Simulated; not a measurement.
# Au2F6: results and run times by method

Au2F6 has 8 atoms, and is taken here as neutral and with spin multiplicity 1. A geometry optimisation at the PBE0-D4/def2-TZVPP level (298 basis functions) needed 57 s, on 4 threads of an Arm Neoverse V1. Every run below took under a minute.

Neighbour distances at the start: Au–Au 3.17 Å, Au–F 1.90 to 2.07 Å. Geometry optimisations, run with an electronic-structure code. Settings: core potential.
- LDA (def2-SVP, 148 functions): 6.4 s on 4 threads of an Arm Neoverse V2; energy −865.78082 hartree
- HF (def2-SVP, 148 functions): 11 s on 4 threads of an Arm Neoverse V2; energy −865.48731 hartree
- PBE0-D4 (def2-TZVPP, 298 functions): 57 s on 4 threads of an Arm Neoverse V1; energy −870.10947 hartree

No ratio to LDA/def2-SVP is drawn for PBE0-D4/def2-TZVPP, since the runs differ in hardware and settings.

The PBE0-D4/def2-TZVPP run was launched with `dft run input.yaml --threads 4 --pin off --max-ram 10240MiB --backend cpu --events-out ev --progress --plain --runs-dir out`.

Each time is the wall time of a single run on a host shared with other jobs, which makes it rough. The program was a development build of December 2026, and later builds may differ in speed. Unless noted, its times include a search for a lower state from other starts. The results hold for the settings shown, and need not be converged.
